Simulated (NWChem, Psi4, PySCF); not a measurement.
# How long does MP3 take for CHClI?

CHClI has 4 atoms, and is taken here as neutral and with spin multiplicity 2. A run at the MP3/def2-SVP level (63 basis functions) took 5.4 s in Psi4, on 1 thread of an Intel Xeon Platinum 8375C (Ice Lake).

Neighbour distances: C–I 2.04 Å, C–Cl 1.69 Å. No bond of normal length joins CClI and H, which come within 1.95 Å. The geometry need not be a minimum. Single points, computed with PySCF 2.14.0. Settings: STO-6G (42 functions); unrestricted. Hardware for each run: 1 thread of an Arm Neoverse V1.

| Method | Energy (hartree) | Correlation energy (hartree) | Dipole (D) | Notes |
| --- | --- | --- | --- | --- |
| PBE | −7384.07789 | – | 0.58 |  |
| SVWN5 | −7376.79075 | – | 0.67 |  |
| B2PLYP | −7384.11745 | – | – | 24 frozen orbitals |
| MP2 | −7381.79018 | −0.05183 | – | 24 frozen orbitals |
| CISD | −7381.82738 | −0.08903 | – | 24 frozen orbitals |
| CCSD(T) | −7381.84991 | −0.11156 | – | 24 frozen orbitals |
| CCSDT | −7381.85134 | −0.11300 | – | 24 frozen orbitals |

⟨S²⟩ of the unrestricted determinant reaches 1.39, against 0.75 for a pure spin state. CCSDT lies 1.43 millihartree below CCSD(T). The T1 diagnostic reaches 0.081, so coupled cluster is less dependable here than usual.

Another geometry was used too. Neighbour distances: C–I 2.04 Å, C–Cl 1.69 Å, C–H 1.08 Å. Single points with forces, computed with NWChem 7.3.0. Settings: unrestricted; core potential. Each one ran with 1 thread of an AMD EPYC 7R13 (Zen 3).

| Method | Basis | Energy (hartree) | Dipole (D) |
| --- | --- | --- | --- |
| PBE | def2-SVP (63 functions) | −796.11288 | 0.59 |
| r²SCAN | def2-SVPD (90 functions) | −796.43897 | 0.75 |
| B3LYP | def2-SVPD (90 functions) | −796.48212 | 0.73 |

The geometry is the same as just above. Single points, run with Psi4 1.11. Settings: unrestricted; core potential.

| Method | Basis | Energy (hartree) | Correlation energy (hartree) | Dipole (D) | Wall time | Hardware | Notes |
| --- | --- | --- | --- | --- | --- | --- | --- |
| M06-HF | def2-TZVP (124 functions) | −796.39605 | – | 0.89 | 19 s | 1 thread, AMD EPYC 7B13 (Zen 3) | density fitting |
| B2PLYP | def2-SVP (63 functions) | −795.88641 | – | – | 11 s | 1 thread, Intel Xeon Platinum 8375C (Ice Lake) | 10 frozen orbitals; density fitting for correlation |
| MP3 | def2-SVP (63 functions) | −794.75544 | −0.39241 | – | 5.4 s | 1 thread, Intel Xeon Platinum 8375C (Ice Lake) | 10 frozen orbitals |
| CCSD | LANL2DZ (27 functions) | −64.37029 | −0.15071 | – | 4.2 s | 1 thread, Intel Xeon Platinum 8259CL (Cascade Lake) | no frozen orbitals; density fitting; Cartesian functions |

No ratio to M06-HF/def2-TZVP is drawn for B2PLYP/def2-SVP, MP3/def2-SVP or CCSD/LANL2DZ, since the runs differ in hardware and settings.

The MP3/def2-SVP run was launched with `python chcli.py`.

Each time is the wall time of a single run on a host shared with other jobs, which makes it rough. The results hold for the settings shown, and need not be converged.
